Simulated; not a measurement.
# C6H9F2: results and run times by method

C6H9F2 (SMILES C[C+]1C(F)CCC1F) has 17 atoms, and is taken here with a charge of +1 and with spin multiplicity 1. A run at the r²SCAN-D4/def2-SVP level (157 basis functions) needed 2.2 s, on 4 threads of an Arm Neoverse V1.

Neighbour distances: C–F 1.35 to 1.36 Å, C–C 1.42 to 1.55 Å, C–H 1.09 to 1.11 Å. Single points, run with an electronic-structure code. Each run used 4 threads of an Arm Neoverse V1.

| Method | Basis | Energy (hartree) | Wall time | Notes |
| --- | --- | --- | --- | --- |
| r²SCAN-D4 | def2-SVP (157 functions) | −432.85753 | 2.2 s | no search from other starts |
| HF | STO-3G (49 functions) | −425.51458 | 0.24 s |  |

No cost ratio is given, since the runs differ in settings.

The r²SCAN-D4/def2-SVP run was launched with `dft run input.yaml --threads 4 --pin off --max-ram 7830MiB --events-out events.jsonl --progress --plain --runs-dir runs`.

Each time is the wall time of a single run on a host shared with other jobs, which makes it rough. The program was a development build of December 2026, and later builds may differ in speed. Unless noted, its times include a search for a lower state from other starts. The results hold for the settings shown, and need not be converged.
